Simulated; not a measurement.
# WTeSe at 2 levels of theory: results, times and hardware

The system is a crystal of composition WTeSe. A run at the HSE06 level (12 atoms, 6×4×2 k mesh) took 21 min, on 4 threads of an Intel Xeon at 2.7 GHz.

Cell: 12 atoms, space group Pm, edges of 3.312, 5.727 and 12.858 Å, angles of 90°, 20.33 Å³ per atom. Single points with forces, stress and bands on a path, run with an electronic-structure code. Settings: plane waves to 420 eV with PAW; no spin polarisation. Each run used 4 threads of an Intel Xeon at 2.7 GHz.
- LDA-D3(BJ) (10×6×4 mesh): 98 s; gap 0.46 eV, pressure 0.0 GPa, largest force 0.000 eV/Å
- HSE06 (6×4×2 mesh): 21 min; gap 0.94 eV, pressure 8.4 GPa, largest force 0.106 eV/Å

No ratio is drawn from the two times, since the runs differ in settings.

The HSE06 run was launched with `dft run input.yaml --threads 4 --pin off --max-ram 10240MiB --backend cpu --events-out ev --progress --plain --runs-dir out`.

Times are wall-clock times, each measured once on a host shared with other jobs, which makes it rough. The times of the program are those of a development build of December 2026. Gaps are read on the k mesh, which can miss the band edges. Results belong to these settings; their convergence is not shown here.
